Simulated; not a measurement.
# Timings for CAuO: PBE, B2PLYP and more

CAuO (SMILES [O+]#[C-]->[Au+]) has 3 atoms, and is taken here with a charge of +1 and with spin multiplicity 1. A geometry optimisation at the B2PLYP/def2-TZVPP level (118 basis functions) took 70 s, on 2 threads of an Intel Xeon at 2.5 GHz (Skylake/Cascade Lake). Every run below took under five minutes.

Neighbour distances at the start: Au–C 1.92 Å, C–O 1.11 Å. Geometry optimisations, computed with an electronic-structure code. Settings: def2-TZVPP (118 functions); core potential. Hardware for each run: 2 threads of an Intel Xeon at 2.5 GHz (Skylake/Cascade Lake).

| Method | Energy (hartree) | Wall time | Notes |
| --- | --- | --- | --- |
| PBE-D4 | −248.72947 | 19 s |  |
| r²SCAN-D4 | −248.80660 | 28 s |  |
| B3LYP-D4 | −248.85714 | 24 s |  |
| B2PLYP | −248.59724 | 70 s | 2 frozen orbitals |

No ratio to PBE-D4 is drawn for r²SCAN-D4, B3LYP-D4 or B2PLYP, because of possibly different numbers of steps.

The B2PLYP run was launched with `dft run input.yaml --threads 2 --pin off --max-ram 5120MiB --backend cpu --events-out ev --progress --plain --runs-dir out`.

Times are wall-clock times, each measured once on a host shared with other jobs, which makes it rough. The program was a development build of December 2026, and later builds may differ in speed. Unless noted, its times include a search for a lower state from other starts. Results belong to these settings; their convergence is not shown here.
